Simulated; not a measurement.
CH3AlSSi: results and run times by method

CH3AlSSi has 7 atoms, and is taken here as neutral and with spin multiplicity 1. A run at the CCSD(T)/def2-TZVPP level (199 basis functions) took 48 s, on 2 threads of an Arm Neoverse V1. Every run below took under a minute.

Neighbour distances include: Si–S 2.13 Å, Al–Si 2.28 Å, Si–C 1.75 Å, Al–C 1.88 Å. Single points, run with an electronic-structure code. Settings: def2-TZVPP (199 functions). Each one ran with 2 threads of an Arm Neoverse V1.

Method     Energy (hartree)  Correlation energy (hartree)  HOMO–LUMO gap (eV)  Wall time  Notes
PBE-D4     −969.52952        –                             –                   2.8 s
r²SCAN-D4  −969.92626        –                             –                   6.0 s
B3LYP-D4   −970.09667        –                             –                   3.7 s
PBE0-D4    −969.60983        –                             5.68                4.0 s
ωB97M-V    −969.94910        –                             –                   14 s
CCSD(T)    −968.57978        −0.59265                      –                   48 s       16 frozen orbitals

On like hardware and at like settings, r²SCAN-D4 took about 2.2 times as long as PBE-D4, ωB97M-V about 4.9 times and CCSD(T) about 17 times.

The CCSD(T) run was launched with:
    dft run in.yaml --threads 2 --pin off --events-out ev --progress --plain --max-ram 4352MiB

Each time is the wall time of a single run on a host shared with other jobs, which makes it rough. The program was a development build of December 2026, and later builds may differ in speed. Unless noted, its times include a search for a lower state from other starts. Results belong to these settings; their convergence is not shown here.
